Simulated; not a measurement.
# C2H7AlO2 at 2 levels of theory: results, times and hardware

C2H7AlO2 (SMILES CC=[O+][AlH2-][OH]) has 12 atoms, and is taken here as neutral and with spin multiplicity 1. A run at the r²SCAN-D4/def2-SVP level (109 basis functions) needed 3.3 s, on 2 threads of an Intel Xeon at 2.5 GHz (Skylake/Cascade Lake). Every run below took under ten seconds.

Neighbour distances include: Al–O 1.65 to 1.81 Å, C–O 1.22 Å, C–C 1.48 Å, Al–H 1.55 Å. Single points, run with an electronic-structure code. Each one ran with 2 threads of an Intel Xeon at 2.5 GHz (Skylake/Cascade Lake).
- r²SCAN-D4 (def2-SVP, 109 functions; no search from other starts): 3.3 s; energy −472.92567 hartree
- HF (STO-3G, 36 functions): 0.45 s; energy −465.54740 hartree

No ratio is drawn from the two times, since the runs differ in settings.

The r²SCAN-D4/def2-SVP run was launched with `dft run input.yaml --threads 2 --pin off --max-ram 4350MiB --events-out events.jsonl --progress --plain --runs-dir runs`.

Times are wall-clock times, each measured once on a shared host, where other jobs can slow it. The times of the program are those of a development build of December 2026. Unless noted, its times include a search for a lower state from other starts. Results belong to these settings; their convergence is not shown here.
